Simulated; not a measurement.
# B2SiH6O: results and run times by method

B2SiH6O has 10 atoms, and is taken here with a charge of −1 and with spin multiplicity 2. A run at the RPA@HF/def2-TZVPD level (211 basis functions) needed 7.0 s, on 2 threads of an Arm Neoverse V2. Every run below took under a minute.

Neighbour distances include: Si–O 1.67 Å, B–Si 2.00 Å, B–O 1.34 Å, Si–H 1.49 Å. Single points, run with an electronic-structure code. Settings: def2-TZVPD (211 functions); unrestricted. Hardware for each run: 2 threads of an Arm Neoverse V2.

| Method | Energy (hartree) | Correlation energy (hartree) | Wall time | Notes |
| --- | --- | --- | --- | --- |
| PBE0-DH | −418.43984 | – | 35 s | 8 frozen orbitals; scalar-relativistic; also forces |
| RPA@HF | −417.47335 | −0.71558 | 7.0 s | 8 frozen orbitals; no search from other starts |

No cost ratio is given, since the runs differ in settings.

The RPA@HF run was launched with `dft run in.yaml --threads 2 --pin off --events-out ev --progress --plain --max-ram 4352MiB`.

Each time is the wall time of a single run on a shared host, where other jobs can slow it. The times of the program are those of a development build of December 2026. Unless noted, its times include a search for a lower state from other starts. The results hold for the settings shown, and need not be converged.
